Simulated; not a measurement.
# CH4BBrS: results and run times by method

CH4BBrS (SMILES CB(S)Br) has 8 atoms, and is taken here as neutral and with spin multiplicity 1. A run at the CCSD(T)/def2-QZVPP level (393 basis functions) needed 29 s, on one NVIDIA H100 GPU and 2 threads of an AMD EPYC 7R13 (Zen 3). Every run below took under a minute.

Neighbour distances include: B–Br 1.93 Å, B–S 1.78 Å, B–C 1.56 Å, S–H 1.34 Å. Single points, run with an electronic-structure code.

| Method | Basis | Energy (hartree) | Correlation energy (hartree) | HOMO–LUMO gap (eV) | Dipole (D) | Wall time | Hardware | Notes |
| --- | --- | --- | --- | --- | --- | --- | --- | --- |
| LDA | def2-TZVPP (208 functions) | −3032.22671 | – | 4.80 | – | 2.1 s | 2 threads, AMD EPYC 7R13 (Zen 3) |  |
| BLYP-D4 | def2-TZVPP (208 functions) | −3037.82121 | – | 4.88 | – | 3.1 s | 2 threads, AMD EPYC 7R13 (Zen 3) |  |
| B97M-V | def2-TZVPP (208 functions) | −3037.27741 | – | 5.63 | – | 13 s | 2 threads, AMD EPYC 7R13 (Zen 3) |  |
| r²SCAN-D4 | def2-TZVPP (208 functions) | −3037.74357 | – | 5.45 | 2.24 | 6.5 s | 2 threads, AMD EPYC 7R13 (Zen 3) | also forces |
| BHLYP-D4 | def2-TZVPP (208 functions) | −3037.78455 | – | 9.09 | – | 4.7 s | 2 threads, AMD EPYC 7R13 (Zen 3) |  |
| HSE06-D4 | def2-TZVPP (208 functions) | −3037.30174 | – | 6.19 | – | 7.5 s | 2 threads, AMD EPYC 7R13 (Zen 3) |  |
| PBE0-D4 | def2-TZVPP (208 functions) | −3037.30947 | – | 6.97 | – | 5.5 s | 2 threads, AMD EPYC 7R13 (Zen 3) |  |
| B2PLYP | def2-TZVPP (208 functions) | −3037.24920 | – | – | – | 11 s | 2 threads, AMD EPYC 7R13 (Zen 3) | 16 frozen orbitals |
| RPA@PBE | def2-TZVPP (208 functions) | −3036.08249 | −1.18710 | – | – | 12 s | 2 threads, AMD EPYC 7R13 (Zen 3) | 16 frozen orbitals |
| CCSD(T) | def2-TZVPP (208 functions) | −3035.74448 | −0.80112 | – | – | 12 s | 1 × NVIDIA H100 + 2 threads, AMD EPYC 7R13 (Zen 3) | 16 frozen orbitals |
| CCSD(T) | def2-QZVPP (393 functions) | −3036.13699 | −1.13047 | – | – | 29 s | 1 × NVIDIA H100 + 2 threads, AMD EPYC 7R13 (Zen 3) | 16 frozen orbitals |

No ratio to LDA/def2-TZVPP is drawn for the higher levels, because of different hardware or settings or possibly different loads on the hosts. A busy host probably lengthened the runs of RPA@PBE/def2-TZVPP, CCSD(T)/def2-TZVPP and CCSD(T)/def2-QZVPP.

The CCSD(T)/def2-QZVPP run was launched with `dft run in.yaml --threads 2 --pin off --events-out ev --progress --plain --max-ram 32768MiB --backend cuda --devices 0, --max-vram 18GiB`.

Times are wall-clock times, each measured once on a host shared with other jobs, which makes it rough. Other jobs may have used the GPU too. The program was a development build of December 2026, and later builds may differ in speed. Unless noted, its times include a search for a lower state from other starts. Results belong to these settings; their convergence is not shown here.
